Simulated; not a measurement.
# C2H7Al2: results and run times by method

C2H7Al2 has 11 atoms, and is taken here with a charge of +1 and with spin multiplicity 1. A run at the r²SCAN-D4/def2-SVP level (99 basis functions) took 1.6 s, on 2 threads of an Arm Neoverse V2. Every run below took under ten seconds.

Neighbour distances: Al–C 2.00 Å, C–C 1.57 Å, Al–H 1.53 to 1.81 Å, C–H 1.10 Å. Single points, computed with an electronic-structure code. Each one ran with 2 threads of an Arm Neoverse V2.

| Method | Basis | Energy (hartree) | Wall time | Notes |
| --- | --- | --- | --- | --- |
| r²SCAN-D4 | def2-SVP (99 functions) | −564.67764 | 1.6 s | no search from other starts |
| HF | STO-3G (35 functions) | −556.78803 | 0.12 s |  |

No cost ratio is given, since the runs differ in settings.

The r²SCAN-D4/def2-SVP run was launched with `dft run input.yaml --threads 2 --pin off --max-ram 4350MiB --events-out events.jsonl --progress --plain --runs-dir runs`.

Each time is the wall time of a single run on a host shared with other jobs, which makes it rough. The program was a development build of December 2026, and later builds may differ in speed. Unless noted, its times include a search for a lower state from other starts. Results belong to these settings; their convergence is not shown here.
